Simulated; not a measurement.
# How long does HSE06 take for TiSi15C16?

The system is a supercell of composition TiSi15C16. A run at the HSE06 level (32 atoms, 1×1×1 shifted k mesh) finished in 5.0 s, on one NVIDIA H100 GPU and 2 threads of an AMD EPYC 7R13 (Zen 3), building on an earlier run. Every run below took under five minutes.

Cell: 32 atoms, edges of 6.188, 6.188 and 10.129 Å, angles of 90°, 90° and 120°, 10.50 Å³ per atom. Single points with forces, run with an electronic-structure code. Settings: a 1×1×1 shifted k mesh; no spin polarisation. Hardware for each run: one NVIDIA H100 GPU and 2 threads of an AMD EPYC 7R13 (Zen 3).
- LDA (plane waves to 420 eV with PAW (an earlier set)): 2.3 s; gap 2.61 eV, largest force 0.125 eV/Å
- PBE (plane waves to 550 eV with PAW (an earlier set)): 2.4 s; gap 2.72 eV, largest force 0.012 eV/Å
- r²SCAN (plane waves to 500 eV with PAW (an earlier set)): 3.4 s; gap 3.12 eV, largest force 0.072 eV/Å
- HSE06 (plane waves to 420 eV with PAW (an earlier set); started from an earlier run; also populations and analysis of states): 5.0 s; largest force 0.173 eV/Å

No ratio to PBE is drawn for r²SCAN or HSE06, since the runs differ in settings. At one k point in this cell, the results of HSE06 may be off.

Another structure of this composition, at the start: 32 atoms, edges of 6.155, 6.155 and 10.077 Å, angles of 90°, 90° and 120°, 10.33 Å³ per atom. Relaxation of the atoms, run with an electronic-structure code. Further output: populations and fields on a grid. Settings: plane waves to 500 eV with PAW; a 2×2×2 k mesh; spin-polarised. r²SCAN took 2.3 min on 8 threads of an Intel Xeon at 2.5 GHz (Skylake/Cascade Lake). Result: gap 2.37 eV.

The r²SCAN (relaxation) run was launched with `dft run input.yaml --threads 8 --pin off --max-ram 20480MiB --backend cpu --events-out ev --progress --plain --runs-dir out`.

Each time is the wall time of a single run on a shared host, where other jobs can slow it. Other jobs may have used the GPU too. The program was a development build of December 2026, and later builds may differ in speed. With spin, its times can include a search for a lower state. Gaps lie between the cell's highest filled and lowest empty level on the k mesh. The 1×1×1 mesh is coarse, and a denser one would cost more. Some runs may not have reached the lowest state. The results hold for the settings shown, and need not be converged.
